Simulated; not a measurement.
# What PBE and CCSD(T) cost for C3H9Cl2GaSi

C3H9Cl2GaSi has 16 atoms, and is taken here with a charge of +1 and with spin multiplicity 2. A run at the CCSD(T)/def2-TZVPP level (393 basis functions) finished in 5.7 min, on one NVIDIA H100 GPU and 2 threads of an AMD EPYC 7R13 (Zen 3). Every run below took under ten minutes.

Neighbour distances: Ga–Cl 2.16 Å, Ga–Si 2.41 Å, Si–C 1.87 Å, C–H 1.09 Å. Single points, run with an electronic-structure code. Settings: unrestricted. Each one ran with one NVIDIA H100 GPU and 2 threads of an AMD EPYC 7R13 (Zen 3).

| Method | Basis | Energy (hartree) | Correlation energy (hartree) | Wall time | Notes |
| --- | --- | --- | --- | --- | --- |
| PBE-D4 | def2-TZVPP (393 functions) | −3253.42729 | – | 7.0 s |  |
| r²SCAN-D4 | def2-TZVPP (393 functions) | −3254.23381 | – | 7.0 s |  |
| B3LYP-D4 | def2-TZVPP (393 functions) | −3254.52571 | – | 5.5 s |  |
| PBE0-D4 | def2-TZVPP (393 functions) | −3253.58213 | – | 4.9 s |  |
| ωB97M-V | def2-TZVPP (393 functions) | −3254.14180 | – | 8.0 s |  |
| B2PLYP | def2-TZVPP (393 functions) | −3253.52692 | – | 7.0 s | 27 frozen orbitals |
| MP2 | def2-QZVPP (740 functions) | −3251.57900 | −1.55173 | 24 s | 27 frozen orbitals |
| CCSD(T) | def2-TZVPP (393 functions) | −3251.30832 | −1.36072 | 5.7 min | 27 frozen orbitals |

No ratio to PBE-D4/def2-TZVPP is drawn for the higher levels, because of different settings or searches for a lower state.

The CCSD(T)/def2-TZVPP run was launched with `dft run in.yaml --threads 2 --pin off --events-out ev --progress --plain --max-ram 22528MiB --backend cuda --devices 0, --max-vram 18GiB`.

Each time is the wall time of a single run on a shared host, where other jobs can slow it. Other jobs may have used the GPU too. The program was a development build of December 2026, and later builds may differ in speed. Unless noted, its times include a search for a lower state from other starts. The results hold for the settings shown, and need not be converged.
